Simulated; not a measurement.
# The cost of calculations on AlSi2H2OCl

AlSi2H2OCl (SMILES [SiH]#[Si][O][AlH][Cl]) has 7 atoms, and is taken here as neutral and with spin multiplicity 1. A run at the r²SCAN-D4/def2-SVP level (96 basis functions) took 7.2 s, on 1 thread of an AMD EPYC (Zen 3). Every run below took under ten seconds.

Neighbour distances include: Al–Cl 2.04 Å, Si–Si 2.18 Å, Si–O 1.71 Å, Al–O 1.64 Å. Single points, run with an electronic-structure code. Each one ran with 1 thread of an AMD EPYC (Zen 3).

| Method | Basis | Energy (hartree) | HOMO–LUMO gap (eV) | Wall time | Notes |
| --- | --- | --- | --- | --- | --- |
| r²SCAN-D4 | def2-SVP (96 functions) | −1357.45013 | 0.62 | 7.2 s | no search from other starts |
| HF | STO-3G (43 functions) | −1339.76342 | – | 1.5 s |  |

No cost ratio is given, since the runs differ in settings.

The r²SCAN-D4/def2-SVP run was launched with `dft run input.yaml --threads 1 --pin off --max-ram 2610MiB --events-out events.jsonl --progress --plain --runs-dir runs`.

Times are wall-clock times, each measured once on a host shared with other jobs, which makes it rough. The program was a development build of December 2026, and later builds may differ in speed. Unless noted, its times include a search for a lower state from other starts. The results hold for the settings shown, and need not be converged.
